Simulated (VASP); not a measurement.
# The cost of calculations on YAu

The system is a crystal of composition YAu. A relaxation of cell and atoms at the r²SCAN level (2 atoms, 12×12×12 k mesh) needed 3.8 min in VASP, with 1 MPI rank on an Intel Xeon 6975P-C (Granite Rapids).

Starting cell: 2 atoms, space group Pm-3m, edges of 3.559 Å, angles of 90°, 22.54 Å³ per atom. Relaxations of cell and atoms, computed with VASP 6.6.1. Settings: plane waves to 600 eV with PAW (Au, Y_sv); a 12×12×12 k mesh; no spin polarisation. Hardware for each run: 1 MPI rank on an Intel Xeon 6975P-C (Granite Rapids).

| Method | Relaxed volume (Å³/atom) | Gap (eV) | Wall time |
| --- | --- | --- | --- |
| PBE | 23.37 | none | 64 s |
| PBEsol | 22.32 | none | 57 s |
| r²SCAN | 23.03 | none | 3.8 min |

No ratio to PBE is drawn for r²SCAN, since the runs differ in settings. The cell relaxes to 23.03 Å³ per atom with r²SCAN, against 23.37 with PBE. The time of r²SCAN includes a first step with PBE, which took 17 s. A busy host probably lengthened the run of PBE.

Each step of the r²SCAN run was launched with `mpirun -np 1 vasp_std > vasp.out`.

Times are wall-clock times, each measured once on a shared host, where other jobs can slow it. The results hold for the settings shown, and need not be converged.
